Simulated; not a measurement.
# InSi3H7: results and run times by method

InSi3H7 (SMILES [SiH3][SiH]([SiH3])[In]) has 11 atoms, and is taken here as neutral and with spin multiplicity 1. A run at the CCSD(T)/def2-SVP level (115 basis functions) finished in 8.7 s, on 2 threads of an Intel Xeon 6975P-C (Granite Rapids).

Neighbour distances: In–Si 2.78 Å, Si–Si 2.35 Å, Si–H 1.50 to 1.51 Å. Single points, computed with an electronic-structure code. Settings: core potential. Hardware for each run: 2 threads of an Intel Xeon 6975P-C (Granite Rapids).
- PBE0 (def2-TZVPD, 248 functions; also forces): 8.7 s; energy −1062.47962 hartree, HOMO–LUMO gap 3.38 eV, dipole 2.98 D
- MP2 (def2-TZVPP, 274 functions; 19 frozen orbitals): 9.0 s; energy −1060.76661 hartree, correlation energy −0.65074 hartree
- CCSD(T) (def2-SVP, 115 functions; 19 frozen orbitals): 8.7 s; energy −1060.26904 hartree, correlation energy −0.46190 hartree

No ratio to PBE0/def2-TZVPD is drawn for MP2/def2-TZVPP or CCSD(T)/def2-SVP, since the runs differ in settings.

Another geometry was used too. Neighbour distances: In–Si 2.78 Å, Si–Si 2.33 Å, Si–H 1.47 to 1.53 Å. Single point, run with an electronic-structure code. Settings: def2-SVP (115 functions); no search from other starts; core potential. r²SCAN-D4 took 1.4 s on 2 threads of an Intel Xeon 6975P-C (Granite Rapids). Result: energy −1062.52202 hartree, HOMO–LUMO gap 2.73 eV.

The CCSD(T)/def2-SVP run was launched with `dft run input.yaml --threads 2 --pin off --max-ram 4350MiB --events-out events.jsonl --progress --plain --runs-dir runs`.

Each time is the wall time of a single run on a host shared with other jobs, which makes it rough. The times of the program are those of a development build of December 2026. Unless noted, its times include a search for a lower state from other starts. Results belong to these settings; their convergence is not shown here.
